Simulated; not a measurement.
# How long does PBE0 take for C3H15EuSi3?

C3H15EuSi3 has 22 atoms, and is taken here with a charge of −1 and with spin multiplicity 6, which need not be its ground state. A run at the PBE0-D4/def2-TZVP level (387 basis functions) took 82 s, on 4 threads of an Arm Neoverse V2. Every run below took under five minutes.

Neighbour distances include: Eu–Si 3.15 to 3.21 Å, Eu–C 2.50 to 2.54 Å, Si–C 1.83 to 1.84 Å, Eu–H 2.55 to 2.62 Å. Single points, computed with an electronic-structure code. Settings: def2-TZVP (387 functions); unrestricted; no search from other starts; core potential. Each run used 4 threads of an Arm Neoverse V2.
- LDA (started from an earlier run): 11 s; energy −1696.98416 hartree
- PBE-D4 (started from an earlier run): 20 s; energy −1701.68169 hartree
- PBE0-D4: 82 s; energy −1701.69304 hartree

No ratio to PBE-D4 is drawn for PBE0-D4, since the runs differ in settings. The highest filled level lies above zero in at least one run, where the extra charge is then held only by the finite basis. ⟨S²⟩ of the unrestricted determinant reaches 10.25, against 8.75 for a pure spin state.

The PBE0-D4 run was launched with `dft run in.yaml --threads 4 --pin off --events-out ev --progress --plain --max-ram 6963MiB`.

Times are wall-clock times, each measured once on a shared host, where other jobs can slow it. The times of the program are those of a development build of December 2026. The results hold for the settings shown, and need not be converged.
